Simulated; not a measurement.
# Bi2TeI: results and run times by method

The system is a crystal of composition Bi2TeI. A run at the r²SCAN level (8 atoms, 6×6×6 k mesh) needed 30 s, on 4 threads of an Intel Xeon Platinum 8488C (Sapphire Rapids).

Cell: 8 atoms, space group R-3m, edges of 18.486 Å, angles of 13.6°, 38.08 Å³ per atom. Single points with forces, stress and bands on a path, computed with an electronic-structure code. Settings: a 6×6×6 k mesh; no spin polarisation. Each one ran with 4 threads of an Intel Xeon Platinum 8488C (Sapphire Rapids).

| Method | Basis | Gap (eV) | Pressure (GPa) | Largest force (eV/Å) | Wall time |
| --- | --- | --- | --- | --- | --- |
| PBE | PAW, 420 eV | none | 1.5 | 0.200 | 22 s |
| r²SCAN | PAW, 500 eV | 0.23 | 0.8 | 0.027 | 30 s |

No ratio is drawn from the two times, since the runs differ in settings.

Starting cell: 8 atoms, space group R-3m, edges of 17.712 Å, angles of 14.2°, 36.63 Å³ per atom. Relaxation of cell and atoms, run with an electronic-structure code. Settings: plane waves to 500 eV with PAW; a 6×6×6 k mesh; no spin polarisation. r²SCAN+rVV10 took 4.1 min on 4 threads of an Intel Xeon Platinum 8488C (Sapphire Rapids). Result: relaxed volume 38.08 Å³/atom, gap 0.21 eV.

The r²SCAN run was launched with `dft run input.yaml --threads 4 --pin off --max-ram 5529MiB --backend cpu --events-out ev --progress --plain --runs-dir out`.

Each time is the wall time of a single run on a host shared with other jobs, which makes it rough. The times of the program are those of a development build of December 2026. Gaps are read on the k mesh, which can miss the band edges. Results belong to these settings; their convergence is not shown here.
